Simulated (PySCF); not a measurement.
# C6H3F2N3: results and run times by method

C6H3F2N3 (SMILES N#Cc1cncc(C(F)F)n1) has 14 atoms, and is taken here as neutral and with spin multiplicity 1. A TDDFT calculation at the B3LYP/def2-SVPD level (250 basis functions) finished in 96 s in PySCF, on 1 thread of an AMD EPYC. Every run below took under five minutes.

Neighbour distances: C–F 1.35 Å, C–N 1.16 to 1.34 Å, C–C 1.40 to 1.51 Å, C–H 1.09 to 1.10 Å. TDDFT calculation with polarisability, run with PySCF 2.14.0 (with in-house routines). Settings: def2-SVPD (250 functions); density fitting; continuum solvent, acetone. B3LYP (6 singlets) took 96 s on 1 thread of an AMD EPYC. Result: lowest singlet excitation 3.85 eV, HOMO–LUMO gap 5.14 eV.

The geometry is the same as above. NMR calculation, run with PySCF 2.14.0 (with in-house routines). Settings: pcSseg-1 (202 functions); density fitting; continuum solvent, acetonitrile. PBE0 took 70 s on 1 thread of an AMD EPYC. Result: mean C shielding 43.7 ppm, mean H shielding 22.62 ppm, HOMO–LUMO gap 5.59 eV.

Each time is the wall time of a single run on a shared host, where other jobs can slow it. Results belong to these settings; their convergence is not shown here.
